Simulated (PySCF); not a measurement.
# How long does PBE0 take for C8H14O2?

C8H14O2 (SMILES CC(C=O)CCC(C)C=O) has 24 atoms, and is taken here as neutral and with spin multiplicity 1. A run at the PBE0/def2-SVP level (210 basis functions) took 20 s in PySCF, on 1 thread of an Intel Xeon 6975P-C (Granite Rapids).

Neighbour distances: C–O 1.20 Å, C–C 1.50 to 1.54 Å, C–H 1.09 to 1.11 Å. NMR calculation, computed with PySCF 2.14.0 (with in-house routines). Settings: 6-31G* (168 functions); density fitting. mPW1PW91 took 29 s on 1 thread of an Intel Xeon 6975P-C (Granite Rapids). Result: mean C shielding 123.5 ppm, mean H shielding 29.76 ppm, HOMO–LUMO gap 6.36 eV.

The geometry is the same as above. Single point, computed with PySCF 2.14.0 (with in-house routines). Settings: def2-SVP (210 functions); density fitting. PBE0 took 20 s on 1 thread of an Intel Xeon 6975P-C (Granite Rapids). Result: energy −462.83117 hartree, HOMO–LUMO gap 6.27 eV, dipole 3.53 D.

Each time is the wall time of a single run on a host shared with other jobs, which makes it rough. Results belong to these settings; their convergence is not shown here.
